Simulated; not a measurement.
# Timings for Cs2Ga2Se5: PBE, r²SCAN and more

The system is a crystal of composition Cs2Ga2Se5. A relaxation of cell and atoms at the r²SCAN level (18 atoms, 4×4×4 k mesh) needed 5.7 min, on 8 threads of an Arm Neoverse V2. Every run below took under ten minutes.

Starting cell: 18 atoms, space group C2/c, edges of 8.871, 8.871 and 13.312 Å, angles of 122.8°, 122.8° and 50.9°, 36.12 Å³ per atom. Relaxations of cell and atoms, computed with an electronic-structure code. Settings: a 4×4×4 k mesh; no spin polarisation. Hardware for each run: 8 threads of an Arm Neoverse V2.

| Method | Basis | Relaxed volume (Å³/atom) | Gap (eV) | Wall time | Notes |
| --- | --- | --- | --- | --- | --- |
| PBE-D3(BJ) | PAW, 420 eV | 32.94 | 2.03 | 3.1 min |  |
| PBEsol | PAW, 420 eV | 32.48 | 2.02 | 3.7 min |  |
| r²SCAN | PAW, 500 eV | 34.43 | 2.49 | 5.7 min | also fields on a grid |

No ratio to PBE-D3(BJ) is drawn for r²SCAN, since the runs differ in settings.

The r²SCAN run was launched with `dft run input.yaml --threads 8 --pin off --max-ram 22528MiB --backend cpu --events-out ev --progress --plain --runs-dir out`.

Each time is the wall time of a single run on a shared host, where other jobs can slow it. The program was a development build of December 2026, and later builds may differ in speed. Gaps are read on the k mesh, which can miss the band edges. Results belong to these settings; their convergence is not shown here.
